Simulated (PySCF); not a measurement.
How long does PBE0 take for C5H8BFO2?

C5H8BFO2 (SMILES C=C(C=CF)CB(O)O) has 17 atoms, and is taken here as neutral and with spin multiplicity 1. An NMR calculation at the PBE0/pcSseg-1 level (193 basis functions) finished in 27 s in PySCF, on 1 thread of an Arm Neoverse V1. Every run below took under a minute.

Neighbour distances include: C–F 1.35 Å, B–O 1.36 Å, C–C 1.33 to 1.51 Å, B–C 1.59 Å. NMR calculations, computed with PySCF 2.14.0 (with in-house routines). Settings: pcSseg-1 (193 functions); density fitting. Each one ran with 1 thread of an Arm Neoverse V1.

Method    Mean C shielding (ppm)  Mean H shielding (ppm)  HOMO–LUMO gap (eV)  Wall time  Notes
PBE0      69.4                    26.60                   5.80                27 s       continuum solvent, methanol
mPW1PW91  68.6                    26.93                   5.78                27 s

No cost ratio is given, since the runs differ in settings.

Each time is the wall time of a single run on a host shared with other jobs, which makes it rough. The results hold for the settings shown, and need not be converged.
